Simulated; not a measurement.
# HfTeSe: results and run times by method

The system is a crystal of composition HfTeSe. A run at the r²SCAN level (6 atoms, 12×12×4 k mesh) needed 1.7 min, on 1 thread of an Intel Xeon at 2.7 GHz. Every run below took under five minutes.

Cell: 6 atoms, space group P-3m1, edges of 3.874, 3.874 and 14.450 Å, angles of 90°, 90° and 120°, 31.30 Å³ per atom. Single points with forces and stress, computed with an electronic-structure code. Settings: a 12×12×4 k mesh; no spin polarisation. Hardware for each run: 1 thread of an Intel Xeon at 2.7 GHz.

| Method | Basis | Gap (eV) | Pressure (GPa) | Largest force (eV/Å) | Wall time | Notes |
| --- | --- | --- | --- | --- | --- | --- |
| PBE | PAW, 420 eV | none | 0.0 | 0.001 | 4.3 min | also bands on a path, DOS, Bader charges, populations and fields on a grid |
| r²SCAN | PAW, 500 eV | 0.10 | −0.7 | 0.245 | 1.7 min |  |

No cost ratio is given, since the runs differ in settings.

The r²SCAN run was launched with `dft run input.yaml --threads 1 --pin off --max-ram 2560MiB --backend cpu --events-out ev --progress --plain --runs-dir out`.

Times are wall-clock times, each measured once on a shared host, where other jobs can slow it. The times of the program are those of a development build of December 2026. Gaps are read on the k mesh, which can miss the band edges. Results belong to these settings; their convergence is not shown here.
